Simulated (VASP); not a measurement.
# Timings for Ta2H: LDA, r²SCAN and more

The system is a crystal of composition Ta2H. A run at the r²SCAN level (3 atoms, 12×12×8 k mesh) needed 5.6 min in VASP, with 1 MPI rank on an AMD EPYC 9R45 (Zen 5). Every run below took under ten minutes.

Cell: 3 atoms, space group C2/m, edges of 2.919, 2.919 and 4.884 Å, angles of 95.8°, 95.8° and 67.6°, 12.73 Å³ per atom. Single points with forces and stress, run with VASP 6.6.1. Settings: plane waves to 520 eV with PAW (H, Ta_pv); no spin polarisation.

| Method | k mesh | Gap (eV) | Pressure (GPa) | Largest force (eV/Å) | Wall time | Hardware |
| --- | --- | --- | --- | --- | --- | --- |
| LDA | 10×10×6 | none | −8.1 | 0.092 | 90 s | 1 MPI rank, Intel Xeon Platinum 8375C (Ice Lake) |
| PBEsol | 10×10×6 | none | −4.1 | 0.035 | 77 s | 1 MPI rank, Intel Xeon Platinum 8375C (Ice Lake) |
| r²SCAN | 12×12×8 | none | −0.1 | 0.014 | 5.6 min | 1 MPI rank, AMD EPYC 9R45 (Zen 5) |

No ratio to LDA is drawn for r²SCAN, since the runs differ in hardware and settings. The time of r²SCAN includes a first step with PBE, which took 62 s.

Each step of the r²SCAN run was launched with `mpirun -np 1 vasp_std > vasp.out`.

Each time is the wall time of a single run on a shared host, where other jobs can slow it. Results belong to these settings; their convergence is not shown here.
